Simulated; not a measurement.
# The cost of calculations on CH2BBrZn

CH2BBrZn has 6 atoms, and is taken here as neutral and with spin multiplicity 1. A run at the r²SCAN-D4/def2-SVP level (101 basis functions) needed 1.8 s, on 1 thread of an Intel Xeon 6975P-C (Granite Rapids). Every run below took under ten seconds.

Neighbour distances include: B–Br 1.93 Å, Zn–C 1.95 Å, B–C 1.43 Å, C–H 1.08 Å. Single points, computed with an electronic-structure code. Each one ran with 1 thread of an Intel Xeon 6975P-C (Granite Rapids).

| Method | Basis | Energy (hartree) | Wall time | Notes |
| --- | --- | --- | --- | --- |
| r²SCAN-D4 | def2-SVP (101 functions) | −4416.96569 | 1.8 s | no search from other starts |
| HF | STO-3G (48 functions) | −4364.88130 | 1.4 s |  |

No cost ratio is given, since the runs differ in settings.

The r²SCAN-D4/def2-SVP run was launched with `dft run input.yaml --threads 1 --pin off --max-ram 2610MiB --events-out events.jsonl --progress --plain --runs-dir runs`.

Each time is the wall time of a single run on a shared host, where other jobs can slow it. The times of the program are those of a development build of December 2026. Unless noted, its times include a search for a lower state from other starts. The results hold for the settings shown, and need not be converged.
